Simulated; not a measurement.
# HfN3H6Cl at 2 levels of theory: results, times and hardware

HfN3H6Cl has 11 atoms, and is taken here with a charge of +1 and with spin multiplicity 2. A run at the B2GP-PLYP/def2-TZVPD level (254 basis functions) took 2.3 min, on 4 threads of an Arm Neoverse V1.

Neighbour distances: Hf–Cl 2.40 Å, Hf–N 2.03 Å, N–H 1.02 Å. Single point, run with an electronic-structure code. Settings: def2-TZVPD (254 functions); unrestricted; core potential. PBE0 took 39 s on 2 threads of an Arm Neoverse V1. Result: energy −675.69485 hartree.

Another geometry was used too. Neighbour distances: Hf–Cl 2.39 Å, Hf–N 2.03 Å, N–H 1.01 Å. Single point with forces, computed with an electronic-structure code. Settings: def2-TZVPD (254 functions); unrestricted; core potential. B2GP-PLYP (8 frozen orbitals) took 2.3 min on 4 threads of an Arm Neoverse V1. Result: energy −675.55803 hartree.

The B2GP-PLYP run was launched with `dft run in.yaml --threads 4 --pin off --events-out ev --progress --plain --max-ram 11315MiB`.

Times are wall-clock times, each measured once on a host shared with other jobs, which makes it rough. The program was a development build of December 2026, and later builds may differ in speed. Unless noted, its times include a search for a lower state from other starts. The results hold for the settings shown, and need not be converged.
